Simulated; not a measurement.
# CH3AlN: results and run times by method

CH3AlN has 6 atoms, and is taken here with a charge of −1 and with spin multiplicity 3, which need not be its ground state. A run at the PBE0-D4/def2-TZVPD level (144 basis functions) needed 9.0 s, on 4 threads of an Arm Neoverse V2.

Neighbour distances: Al–C 2.02 Å, C–N 1.16 Å, Al–H 1.62 to 1.63 Å. Single points, run with an electronic-structure code. Settings: unrestricted; no search from other starts. Each one ran with 4 threads of an Arm Neoverse V2.

| Method | Basis | Energy (hartree) | Wall time | Notes |
| --- | --- | --- | --- | --- |
| PBE-D4 | def2-TZVPD (144 functions) | −336.72960 | 5.5 s | started from an earlier run |
| r²SCAN-D4 | def2-TZVPD (144 functions) | −336.89227 | 14 s | started from an earlier run |
| HSE06 | cc-pVTZ (136 functions) | −336.71000 | 12 s | also forces |
| PBE0-D4 | def2-TZVPD (144 functions) | −336.74092 | 9.0 s |  |

No ratio to PBE-D4/def2-TZVPD is drawn for r²SCAN-D4/def2-TZVPD, HSE06/cc-pVTZ or PBE0-D4/def2-TZVPD, because of different settings or a start from an earlier run. The highest filled level lies above zero in at least one run, where the extra charge is then held only by the finite basis.

The PBE0-D4/def2-TZVPD run was launched with `dft run in.yaml --threads 4 --pin off --events-out ev --progress --plain --max-ram 3916MiB`.

Each time is the wall time of a single run on a host shared with other jobs, which makes it rough. The times of the program are those of a development build of December 2026. Results belong to these settings; their convergence is not shown here.
